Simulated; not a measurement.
# C2H2SSi at 6 levels of theory: results, times and hardware

C2H2SSi has 6 atoms, and is taken here as neutral and with spin multiplicity 1. A run at the CCSD(T)/def2-TZVPP level (174 basis functions) took 63 s, on 2 threads of an Arm Neoverse V1. Every run below took under five minutes.

Neighbour distances: C–S 1.61 Å, Si–C 1.64 to 1.86 Å, C–H 1.08 to 1.09 Å. Single points, computed with an electronic-structure code. Settings: def2-TZVPP (174 functions). Hardware for each run: 2 threads of an Arm Neoverse V1.

| Method | Energy (hartree) | Correlation energy (hartree) | HOMO–LUMO gap (eV) | Wall time | Notes |
| --- | --- | --- | --- | --- | --- |
| PBE-D4 | −764.57202 | – | – | 2.2 s |  |
| r²SCAN-D4 | −764.87647 | – | – | 4.2 s |  |
| B3LYP-D4 | −765.02303 | – | – | 2.8 s |  |
| PBE0-D4 | −764.61596 | – | 3.45 | 2.6 s |  |
| ωB97M-V | −764.89641 | – | – | 8.5 s |  |
| CCSD(T) | −763.89031 | −0.67670 | – | 63 s | 12 frozen orbitals |

With matching settings and hardware, r²SCAN-D4 took about 1.9 times as long as PBE-D4, ωB97M-V about 3.9 times and CCSD(T) about 29 times.

The CCSD(T) run was launched with `dft run in.yaml --threads 2 --pin off --events-out ev --progress --plain --max-ram 4352MiB`.

Each time is the wall time of a single run on a shared host, where other jobs can slow it. The program was a development build of December 2026, and later builds may differ in speed. Unless noted, its times include a search for a lower state from other starts. Results belong to these settings; their convergence is not shown here.
